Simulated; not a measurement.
# How long does r²SCAN take for CH3ClSi3?

CH3ClSi3 has 8 atoms, and is taken here as neutral and with spin multiplicity 1. A run at the r²SCAN-D4/def2-SVP level (101 basis functions) took 2.5 s, on 2 threads of an Arm Neoverse V1. Every run below took under ten seconds.

Neighbour distances include: Si–Cl 2.27 Å, Si–Si 2.35 Å, Si–C 1.97 Å, Si–H 1.47 Å. Single points, run with an electronic-structure code. Each run used 2 threads of an Arm Neoverse V1.

| Method | Basis | Energy (hartree) | Wall time | Notes |
| --- | --- | --- | --- | --- |
| r²SCAN-D4 | def2-SVP (101 functions) | −1367.93720 | 2.5 s | no search from other starts |
| HF | STO-3G (44 functions) | −1350.47897 | 0.20 s |  |

No cost ratio is given, since the runs differ in settings.

The r²SCAN-D4/def2-SVP run was launched with `dft run input.yaml --threads 2 --pin off --max-ram 4350MiB --events-out events.jsonl --progress --plain --runs-dir runs`.

Times are wall-clock times, each measured once on a shared host, where other jobs can slow it. The times of the program are those of a development build of December 2026. Unless noted, its times include a search for a lower state from other starts. Results belong to these settings; their convergence is not shown here.
